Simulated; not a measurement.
What PBE and CCSD(T) cost for C2H4AlN

C2H4AlN has 8 atoms, and is taken here as neutral and with spin multiplicity 1. A run at the CCSD(T)/def2-TZVPP level (191 basis functions) took 46 s, on 2 threads of an Intel Xeon Platinum 8259CL (Cascade Lake).

Neighbour distances include: Al–N 1.85 Å, C–N 1.34 Å, C–C 1.21 Å, N–H 1.01 Å. No bond of normal length joins C2H2AlN and H2, which come within 2.74 Å. Single points, computed with an electronic-structure code. Settings: def2-TZVPP (191 functions). Hardware for each run: 2 threads of an Intel Xeon Platinum 8259CL (Cascade Lake).

Method     Energy (hartree)  Correlation energy (hartree)  HOMO–LUMO gap (eV)  Wall time  Notes
PBE-D4     −375.46342        –                             –                   2.5 s
r²SCAN-D4  −375.65225        –                             –                   4.7 s
B3LYP-D4   −375.80637        –                             –                   3.0 s
PBE0-D4    −375.48822        –                             4.90                3.6 s
ωB97M-V    −375.69487        –                             –                   9.5 s
CCSD(T)    −375.04804        −0.64837                      –                   46 s       8 frozen orbitals

At the same numerical settings on the same kind of machine, r²SCAN-D4 took about 1.9 times as long as PBE-D4, ωB97M-V about 3.9 times and CCSD(T) about 19 times.

The CCSD(T) run was launched with:
    dft run in.yaml --threads 2 --pin off --events-out ev --progress --plain --max-ram 4352MiB

Times are wall-clock times, each measured once on a host shared with other jobs, which makes it rough. The program was a development build of December 2026, and later builds may differ in speed. Unless noted, its times include a search for a lower state from other starts. Results belong to these settings; their convergence is not shown here.
